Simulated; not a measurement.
# Timings for CHSi2: PBE0 and CCSD(T)

CHSi2 has 4 atoms, and is taken here with a charge of −1 and with spin multiplicity 3, which need not be its ground state. A run at the CCSD(T)/def2-TZVPPD level (150 basis functions) took 25 s, on 2 threads of an Intel Xeon 6975P-C (Granite Rapids). Every run below took under a minute.

Neighbour distances: Si–Si 2.72 Å, Si–C 1.79 Å, C–H 1.09 Å. Single points, computed with an electronic-structure code. Settings: unrestricted. Each one ran with 2 threads of an Intel Xeon 6975P-C (Granite Rapids).

| Method | Basis | Energy (hartree) | Correlation energy (hartree) | Wall time | Notes |
| --- | --- | --- | --- | --- | --- |
| PBE0 | def2-TZVPD (132 functions) | −617.34309 | – | 3.3 s | also forces |
| CCSD(T) | def2-TZVPPD (150 functions) | −616.64929 | −0.40300 | 25 s | 11 frozen orbitals |

No cost ratio is given, since the runs differ in settings. The highest filled level lies above zero in at least one run, where the extra charge is then held only by the finite basis. ⟨S²⟩ of the unrestricted determinant reaches 2.38, against 2.00 for a pure spin state. The T1 diagnostic reaches 0.050, so coupled cluster is less dependable here than usual.

The CCSD(T)/def2-TZVPPD run was launched with `dft run input.yaml --threads 2 --pin off --max-ram 4350MiB --events-out events.jsonl --progress --plain --runs-dir runs`.

Times are wall-clock times, each measured once on a shared host, where other jobs can slow it. The program was a development build of December 2026, and later builds may differ in speed. Unless noted, its times include a search for a lower state from other starts. The results hold for the settings shown, and need not be converged.
